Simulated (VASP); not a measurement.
# Th4H15: results and run times by method

The system is a periodic cell of composition Th4H15. A run at the r²SCAN level (38 atoms, 5×5×5 k mesh) finished in 6.3 min in VASP, on one NVIDIA H100 GPU and 4 MPI ranks on an AMD EPYC 7R13 (Zen 3).

Cell: 38 atoms, space group I-43d, edges of 7.889 Å, angles of 109.5°, 9.95 Å³ per atom. Single points with forces, stress and field gradients, computed with VASP 6.6.1. Settings: a 5×5×5 k mesh. Each run used one NVIDIA H100 GPU and 4 MPI ranks on an AMD EPYC 7R13 (Zen 3).

| Method | Basis | Gap (eV) | Pressure (GPa) | Largest force (eV/Å) | Wall time | Notes |
| --- | --- | --- | --- | --- | --- | --- |
| PBE+SOC | PAW (H, Th), 400 eV | – | −0.3 | 0.005 | 9.2 min | noncollinear spin; also populations |
| r²SCAN | PAW (H, Th), 800 eV | none | 0.5 | 0.044 | 6.3 min | no spin polarisation |

No cost ratio is given, since the runs differ in settings. The time of r²SCAN includes a first step with PBE, which took 2.9 min. A busy host probably lengthened the runs of PBE+SOC and r²SCAN.

Each step of the r²SCAN run was launched with `mpirun -np 4 vasp_std > vasp.out`.

Times are wall-clock times, each measured once on a host shared with other jobs, which makes it rough. Other jobs may have used the GPU too. Results belong to these settings; their convergence is not shown here.
